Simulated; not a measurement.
How long does r²SCAN take for C4H11FSi?

C4H11FSi (SMILES CC(C)(C)[SiH2]F) has 17 atoms, and is taken here as neutral and with spin multiplicity 1. A run at the r²SCAN-D4/def2-SVP level (143 basis functions) took 3.6 s, on 2 threads of an Arm Neoverse V1. Every run below took under ten seconds.

Neighbour distances include: Si–F 1.61 Å, Si–C 1.91 Å, C–C 1.53 Å, Si–H 1.46 Å. Single points, run with an electronic-structure code. Each run used 2 threads of an Arm Neoverse V1.

Method     Basis                     Energy (hartree)  Wall time  Notes
r²SCAN-D4  def2-SVP (143 functions)  −547.98613        3.6 s      no search from other starts
HF         STO-3G (45 functions)     −539.71540        0.30 s

No ratio is drawn from the two times, since the runs differ in settings.

The r²SCAN-D4/def2-SVP run was launched with:
    dft run input.yaml --threads 2 --pin off --max-ram 4350MiB --events-out events.jsonl --progress --plain --runs-dir runs

Each time is the wall time of a single run on a shared host, where other jobs can slow it. The times of the program are those of a development build of December 2026. Unless noted, its times include a search for a lower state from other starts. Results belong to these settings; their convergence is not shown here.
